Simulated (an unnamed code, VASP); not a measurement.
# What HSE06 cost for W15InS32

The system is a slab of composition W15InS32. A run at the HSE06 level (48 atoms, 1×1×1 k mesh) needed 38 s in the unnamed code, on one NVIDIA GB200 GPU and 8 threads of an Arm Neoverse V2.

Cell: 48 atoms, edges of 12.581, 12.581 and 18.000 Å, angles of 90°, 90° and 120°. Single points with forces, populations and analysis of states, run with the unnamed code. Settings: a 1×1×1 k mesh; spin-polarised. Hardware for each run: one NVIDIA GB200 GPU and 8 threads of an Arm Neoverse V2.
- r²SCAN (plane waves to 500 eV with PAW): 9.5 s; gap 0.44 eV, largest force 0.258 eV/Å, net moment 1.00 μB
- HSE06 (plane waves to 420 eV with PAW): 38 s; largest force 0.406 eV/Å

No cost ratio is given, since the runs differ in settings. At one k point in this cell, the results of HSE06 may be off.

The cell is the same as above. Single points with forces, stress and populations, run with VASP 6.6.1. Settings: a 1×1×1 k mesh; spin-polarised. Hardware for each run: one NVIDIA H100 GPU and 4 MPI ranks on an AMD EPYC 7R13 (Zen 3).
- PBEsol (plane waves to 400 eV with PAW (In_d, S, W_sv)): largest force 0.188 eV/Å, net moment 0.12 μB
- r²SCAN (plane waves to 440 eV with PAW (In_d, S, W_sv)): largest force 0.262 eV/Å, net moment 0.98 μB

The HSE06 run was launched with `dft run in.yaml --threads 8 --pin off --max-ram 118750MiB --runs-dir r --events-out ev --progress --plain --backend cuda --devices 0, --max-vram 170GiB`.

Times are wall-clock times, each measured once on a shared host, where other jobs can slow it. Other jobs may have used the GPU too. The unnamed code was a development build of December 2026, and later builds may differ in speed. With spin, its times can include a search for a lower state. Gaps lie between the cell's highest filled and lowest empty level on the k mesh. The results hold for the settings shown, and need not be converged.
